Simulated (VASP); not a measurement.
# RbMnF4 at 2 levels of theory: results, times and hardware

The system is a crystal of composition RbMnF4. A run at the r²SCAN level (6 atoms, 8×8×6 k mesh) finished in 26 min in VASP, with 1 MPI rank on an Intel Xeon (Emerald Rapids).

Cell: 6 atoms, space group P4/mmm, edges of 3.966, 3.966 and 6.388 Å, angles of 90°, 16.75 Å³ per atom. Single points with forces, stress and populations, run with VASP 6.6.1. Settings: an 8×8×6 k mesh; spin-polarised.
- PBE (plane waves to 600 eV with PAW (F, Mn_pv, Rb_sv)): 5.3 min with 1 MPI rank on an Intel Xeon; no gap, pressure 0.1 GPa, largest force 0.114 eV/Å, net moment 4.00 μB
- r²SCAN (plane waves to 660 eV with PAW (F, Mn_pv, Rb_sv)): 26 min with 1 MPI rank on an Intel Xeon (Emerald Rapids); no gap, pressure −3.0 GPa, largest force 0.152 eV/Å, net moment 4.00 μB

No cost ratio is given, since the runs differ in hardware and settings. The time of r²SCAN includes a first step with PBE, which took 6.5 min.

Each step of the r²SCAN run was launched with `mpirun -np 1 vasp_std > vasp.out`.

Times are wall-clock times, each measured once on a host shared with other jobs, which makes it rough. Results belong to these settings; their convergence is not shown here.
